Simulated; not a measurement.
# The cost of calculations on C3H6FIn

C3H6FIn (SMILES CC(F)[CH2][In]) has 11 atoms, and is taken here as neutral and with spin multiplicity 1. A run at the CCSD(T)/def2-SVP level (112 basis functions) took 66 s, on 2 threads of an AMD EPYC (Zen 3). Every run below took under five minutes.

Neighbour distances: In–C 2.33 Å, C–F 1.46 Å, C–C 1.50 to 1.51 Å, C–H 1.10 Å. Single points, computed with an electronic-structure code. Settings: core potential. Hardware for each run: 2 threads of an AMD EPYC (Zen 3).

| Method | Basis | Energy (hartree) | Correlation energy (hartree) | HOMO–LUMO gap (eV) | Dipole (D) | Wall time | Notes |
| --- | --- | --- | --- | --- | --- | --- | --- |
| PBE0 | def2-SVPD (163 functions) | −407.51689 | – | 4.03 | 1.33 | 22 s | also forces |
| MP2 | def2-TZVPP (258 functions) | −406.87434 | −1.04439 | – | – | 30 s | 8 frozen orbitals |
| CCSD(T) | def2-SVP (112 functions) | −406.32693 | −0.75367 | – | – | 66 s | 8 frozen orbitals |

No ratio to PBE0/def2-SVPD is drawn for MP2/def2-TZVPP or CCSD(T)/def2-SVP, since the runs differ in settings.

Another geometry was used too. Neighbour distances: In–C 2.40 Å, C–F 1.49 Å, C–C 1.50 to 1.51 Å, C–H 1.09 to 1.10 Å. Single point, run with an electronic-structure code. Settings: def2-SVP (112 functions); no search from other starts; core potential. r²SCAN-D4 took 7.8 s on 2 threads of an AMD EPYC (Zen 3). Result: energy −407.68937 hartree.

The CCSD(T)/def2-SVP run was launched with `dft run input.yaml --threads 2 --pin off --max-ram 4350MiB --events-out events.jsonl --progress --plain --runs-dir runs`.

Each time is the wall time of a single run on a shared host, where other jobs can slow it. The times of the program are those of a development build of December 2026. Unless noted, its times include a search for a lower state from other starts. The results hold for the settings shown, and need not be converged.
